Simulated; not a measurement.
# The cost of calculations on Cu3O4

Cu3O4 has 7 atoms, and is taken here as neutral and with spin multiplicity 2. A run at the MP2/def2-TZVP level (259 basis functions) needed 70 s, on 4 threads of an Arm Neoverse V1, building on an earlier run. Every run below took under five minutes.

Neighbour distances: Cu–Cu 2.57 to 3.02 Å, Cu–O 1.75 to 1.87 Å. Single points, run with an electronic-structure code. Settings: def2-TZVP (259 functions); unrestricted; no search from other starts; started from an earlier run. Each run used 4 threads of an Arm Neoverse V1.

| Method | Energy (hartree) | Correlation energy (hartree) | Dipole (D) | Wall time | Notes |
| --- | --- | --- | --- | --- | --- |
| PBE-D4 | −5221.49548 | – | 2.46 | 25 s | also forces |
| r²SCAN-D4 | −5222.32837 | – | – | 74 s |  |
| HSE06-D4 | −5221.35872 | – | – | 40 s |  |
| PBE0-D4 | −5221.38006 | – | – | 2.6 min |  |
| PBE-QIDH | −5220.42797 | – | – | 97 s | 31 frozen orbitals |
| MP2 | −5218.29928 | −2.01979 | – | 70 s | 31 frozen orbitals |

No ratio to PBE-D4 is drawn for the higher levels, since the runs differ in settings. ⟨S²⟩ of the unrestricted determinant reaches 2.78, against 0.75 for a pure spin state.

The MP2 run was launched with `dft run in.yaml --threads 4 --pin off --events-out ev --progress --plain --max-ram 4787MiB`.

Each time is the wall time of a single run on a host shared with other jobs, which makes it rough. The times of the program are those of a development build of December 2026. Results belong to these settings; their convergence is not shown here.
